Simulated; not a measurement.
# SrI2: results and run times by method

The system is a crystal of composition SrI2. A run at the PBE0 level (12 atoms, 2×6×4 k mesh) needed 9.5 min, on 4 threads of an AMD EPYC 9R45 (Zen 5). Every run below took under ten minutes.

Starting cell: 12 atoms, space group Pnma, edges of 12.536, 5.015 and 8.501 Å, angles of 90°, 44.54 Å³ per atom. Relaxations of cell and atoms, computed with an electronic-structure code. Settings: a 2×4×4 k mesh; no spin polarisation. Hardware for each run: 8 threads of an Arm Neoverse V2.
- PBE (plane waves to 420 eV with PAW): 55 s; relaxed volume 44.89 Å³/atom, gap 3.82 eV
- PBEsol (plane waves to 420 eV with PAW): 43 s; relaxed volume 41.45 Å³/atom, gap 3.63 eV
- r²SCAN (plane waves to 500 eV with PAW): 77 s; relaxed volume 43.87 Å³/atom, gap 4.27 eV

No ratio to PBE is drawn for r²SCAN, since the runs differ in settings.

Another cell: 12 atoms, space group Pnma, edges of 12.476, 4.976 and 8.481 Å, angles of 90°, 43.87 Å³ per atom. Single point with forces, stress, DOS, Bader charges, populations and fields on a grid, computed with an electronic-structure code. Settings: plane waves to 420 eV with PAW (an earlier set); a 2×6×4 k mesh; no spin polarisation. PBE0 took 9.5 min on 4 threads of an AMD EPYC 9R45 (Zen 5). Result: gap 5.48 eV, pressure 0.0 GPa, largest force 0.054 eV/Å.

The PBE0 run was launched with `dft run input.yaml --threads 4 --pin off --max-ram 10240MiB --backend cpu --events-out ev --progress --plain --runs-dir out`.

Each time is the wall time of a single run on a shared host, where other jobs can slow it. The program was a development build of December 2026, and later builds may differ in speed. Gaps are read on the k mesh, which can miss the band edges. The results hold for the settings shown, and need not be converged.
